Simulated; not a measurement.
# GeN2H2: results and run times by method

GeN2H2 (SMILES [N-]=[N+]=[GeH2]) has 5 atoms, and is taken here as neutral and with spin multiplicity 1. A run at the CCSD(T)/def2-TZVPP level (138 basis functions) needed 14 s, on 2 threads of an Intel Xeon Platinum 8259CL (Cascade Lake). Every run below took under a minute.

Neighbour distances: Ge–N 2.19 Å, N–N 1.09 Å, Ge–H 1.59 Å. Single points, computed with an electronic-structure code. Each run used 2 threads of an Intel Xeon Platinum 8259CL (Cascade Lake).

| Method | Basis | Energy (hartree) | Correlation energy (hartree) | HOMO–LUMO gap (eV) | Dipole (D) | Wall time | Notes |
| --- | --- | --- | --- | --- | --- | --- | --- |
| PBE0 | def2-TZVPD (146 functions) | −2187.33494 | – | 4.90 | 0.95 | 2.6 s | also forces |
| CCSD(T) | def2-TZVPP (138 functions) | −2186.12453 | −0.66451 | – | – | 14 s | 11 frozen orbitals |

No cost ratio is given, since the runs differ in settings.

Another geometry was used too. Neighbour distances: Ge–N 1.84 Å, N–N 1.11 Å, Ge–H 1.59 Å. Single point, run with an electronic-structure code. Settings: def2-SVP (70 functions); no search from other starts. r²SCAN-D4 took 0.93 s on 2 threads of an Intel Xeon Platinum 8259CL (Cascade Lake). Result: energy −2187.25371 hartree, HOMO–LUMO gap 3.53 eV.

The CCSD(T)/def2-TZVPP run was launched with `dft run input.yaml --threads 2 --pin off --max-ram 4350MiB --events-out events.jsonl --progress --plain --runs-dir runs`.

Times are wall-clock times, each measured once on a host shared with other jobs, which makes it rough. The times of the program are those of a development build of December 2026. Unless noted, its times include a search for a lower state from other starts. Results belong to these settings; their convergence is not shown here.
